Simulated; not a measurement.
# GaO at 14 levels of theory: results, times and hardware

GaO has 2 atoms, and is taken here with a charge of +1 and with spin multiplicity 3, which need not be its ground state. A run at the full CI/cc-pVDZ level (41 basis functions) needed 10 s, on one NVIDIA H100 GPU and 2 threads of an AMD EPYC 7R13 (Zen 3). Every run below took under a minute.

Neighbour distances: Ga–O 1.67 Å. Single points, run with an electronic-structure code.

| Method | Basis | Energy (hartree) | Correlation energy (hartree) | Wall time | Hardware | Notes |
| --- | --- | --- | --- | --- | --- | --- |
| PBE | 6-31G (38 functions) | −1998.92000 | – | 1.8 s | 1 thread, Arm Neoverse V2 | unrestricted |
| r²SCAN | 6-31G (38 functions) | −1999.23693 | – | 2.4 s | 1 thread, Arm Neoverse V2 | unrestricted |
| HF | 6-31G (38 functions) | −1997.41405 | – | 0.54 s | 1 thread, Arm Neoverse V2 | unrestricted |
| B3LYP | 6-31G (38 functions) | −1999.34146 | – | 0.96 s | 1 thread, Arm Neoverse V2 | unrestricted |
| PBE0 | 6-31G (38 functions) | −1998.96347 | – | 0.93 s | 1 thread, Arm Neoverse V2 | unrestricted |
| ωB97M-V | 6-31G (38 functions) | −1999.17159 | – | 4.2 s | 1 thread, Arm Neoverse V2 | unrestricted |
| B2PLYP | 6-31G (38 functions) | −1998.80987 | – | 1.8 s | 1 thread, Arm Neoverse V2 | 15 frozen orbitals; unrestricted |
| MP2 | def2-SVP (46 functions) | −1997.75079 | −0.30509 | 2.0 s | 1 thread, Arm Neoverse V2 | 10 frozen orbitals; unrestricted; density fitting |
| RPA@PBE | 6-31G (38 functions) | −1997.58666 | −0.20105 | 3.4 s | 1 thread, Arm Neoverse V2 | 15 frozen orbitals; unrestricted |
| CCSD(T) | 6-31G (38 functions) | −1997.53142 | −0.11737 | 3.2 s | 1 thread, Arm Neoverse V2 | 15 frozen orbitals; unrestricted |
| CCSD(T) | cc-pVTZ (73 functions) | −1998.06300 | −0.23286 | 13 s | 1 thread, AMD EPYC 7R13 (Zen 3) | 15 frozen orbitals; unrestricted; also forces |
| CCSDT | 6-31G (38 functions) | −1997.53190 | −0.12426 | 3.7 s | 1 thread, Arm Neoverse V2 | 15 frozen orbitals; restricted open-shell |
| CCSDT(Q) | 6-31G (38 functions) | −1997.53251 | −0.11845 | 6.5 s | 1 thread, Arm Neoverse V2 | 15 frozen orbitals; unrestricted |
| CCSDTQ | cc-pVDZ (41 functions) | −1997.91335 | −0.18444 | 17 s | 1 × NVIDIA H100 + 2 threads, AMD EPYC 7R13 (Zen 3) | 15 frozen orbitals; unrestricted |
| full CI | cc-pVDZ (41 functions) | −1997.91290 | – | 10 s | 1 × NVIDIA H100 + 2 threads, AMD EPYC 7R13 (Zen 3) | 15 frozen orbitals; restricted open-shell |

No ratio to PBE/6-31G is drawn for the higher levels, because of different hardware or settings or searches for a lower state. CCSDT(Q)/6-31G lies 1.09 millihartree below CCSD(T)/6-31G.

The full CI/cc-pVDZ run was launched with `dft run in.yaml --threads 2 --pin off --events-out ev --progress --plain --max-ram 16896MiB --backend cuda --devices 0, --max-vram 18GiB`.

Each time is the wall time of a single run on a shared host, where other jobs can slow it. Other jobs may have used the GPU too. The program was a development build of December 2026, and later builds may differ in speed. Unless noted, its times include a search for a lower state from other starts. Results belong to these settings; their convergence is not shown here.
